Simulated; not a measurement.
# What PBE and r²SCAN cost for Sr3Pb

The system is a crystal of composition Sr3Pb. A relaxation of cell and atoms at the r²SCAN level (4 atoms, 10×10×10 k mesh) finished in 2.2 min, on 1 thread of an Arm Neoverse V1. Every run below took under five minutes.

Starting cell: 4 atoms, space group Pm-3m, edges of 5.411 Å, angles of 90°, 39.60 Å³ per atom. Relaxations of cell and atoms, computed with an electronic-structure code. Settings: a 10×10×10 k mesh; no spin polarisation.
- PBE (plane waves to 420 eV with PAW; also fields on a grid): 91 s on 1 thread of an AMD EPYC (Zen 3); relaxed volume 40.11 Å³/atom, no gap
- r²SCAN (plane waves to 500 eV with PAW): 2.2 min on 1 thread of an Arm Neoverse V1; relaxed volume 39.19 Å³/atom, no gap

No ratio is drawn from the two times, since the runs differ in hardware and settings.

The r²SCAN run was launched with `dft run input.yaml --threads 1 --pin off --max-ram 2560MiB --backend cpu --events-out ev --progress --plain --runs-dir out`.

Each time is the wall time of a single run on a shared host, where other jobs can slow it. The program was a development build of December 2026, and later builds may differ in speed. Results belong to these settings; their convergence is not shown here.
